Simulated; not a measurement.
# SiNH4OBrF: results and run times by method

SiNH4OBrF (SMILES [NH3+][Si](O)(F)Br) has 9 atoms, and is taken here with a charge of +1 and with spin multiplicity 3, which need not be its ground state. A run at the PBE0/def2-TZVPD level (253 basis functions) needed 1.8 min, on 2 threads of an Intel Xeon Platinum 8259CL (Cascade Lake). Every run below took under five minutes.

Neighbour distances include: Si–Br 2.16 Å, Si–F 1.60 Å, Si–O 1.61 Å, Si–N 1.89 Å. Single point, computed with an electronic-structure code. Settings: def2-TZVPD (253 functions); unrestricted. PBE0 took 1.8 min on 2 threads of an Intel Xeon Platinum 8259CL (Cascade Lake). Result: energy −3095.02969 hartree.

Another geometry was used too. Neighbour distances include: Si–Br 2.15 Å, Si–F 1.58 Å, Si–O 1.58 Å, Si–N 1.88 Å. Single point, run with an electronic-structure code. Settings: def2-SVP (112 functions); unrestricted; no search from other starts. r²SCAN-D4 took 5.1 s on 2 threads of an Intel Xeon Platinum 8259CL (Cascade Lake). Result: energy −3094.82162 hartree.

The PBE0/def2-TZVPD run was launched with `dft run input.yaml --threads 2 --pin off --max-ram 4350MiB --events-out events.jsonl --progress --plain --runs-dir runs`.

Each time is the wall time of a single run on a host shared with other jobs, which makes it rough. The program was a development build of December 2026, and later builds may differ in speed. Unless noted, its times include a search for a lower state from other starts. The results hold for the settings shown, and need not be converged.
